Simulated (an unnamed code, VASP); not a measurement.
# Timings for Ag16Br13Cl3: HSE06 and more

The system is a periodic cell of composition Ag16Br13Cl3. A run at the HSE06 level (64 atoms, 1×1×1 k mesh) needed 26 s in the unnamed code, on one NVIDIA GB200 GPU and 8 threads of an Arm Neoverse V2.

Cell: 64 atoms, space group P1, edges of 11.268 Å, angles of 90°, 22.36 Å³ per atom. Single points with forces, populations and analysis of states, computed with the unnamed code. Settings: a 1×1×1 k mesh; no spin polarisation. Each run used one NVIDIA GB200 GPU and 8 threads of an Arm Neoverse V2.
- r²SCAN (plane waves to 500 eV with PAW): 4.4 s; gap 1.26 eV, largest force 0.037 eV/Å
- HSE06 (plane waves to 420 eV with PAW): 26 s; gap 2.00 eV, largest force 0.033 eV/Å

No ratio is drawn from the two times, since the runs differ in settings.

The cell is the same as above. Single points with forces and stress, run with VASP 6.6.1. Settings: no spin polarisation.
- PBEsol (plane waves to 500 eV with PAW (Ag, Br, Cl); 1×1×1 shifted mesh; symmetry off; also fields on a grid): gap 1.59 eV, pressure −0.1 GPa, largest force 0.012 eV/Å
- r²SCAN (plane waves to 520 eV with PAW (Ag, Br, Cl); 1×1×1 mesh): gap 1.22 eV, pressure 3.5 GPa, largest force 0.042 eV/Å

The HSE06 run was launched with `dft run in.yaml --threads 8 --pin off --max-ram 118750MiB --runs-dir r --events-out ev --progress --plain --backend cuda --devices 0, --max-vram 170GiB`.

Each time is the wall time of a single run on a host shared with other jobs, which makes it rough. Other jobs may have used the GPU too. The times of the unnamed code are those of a development build of December 2026. Gaps are read on the k mesh, which can miss the band edges. Results belong to these settings; their convergence is not shown here.
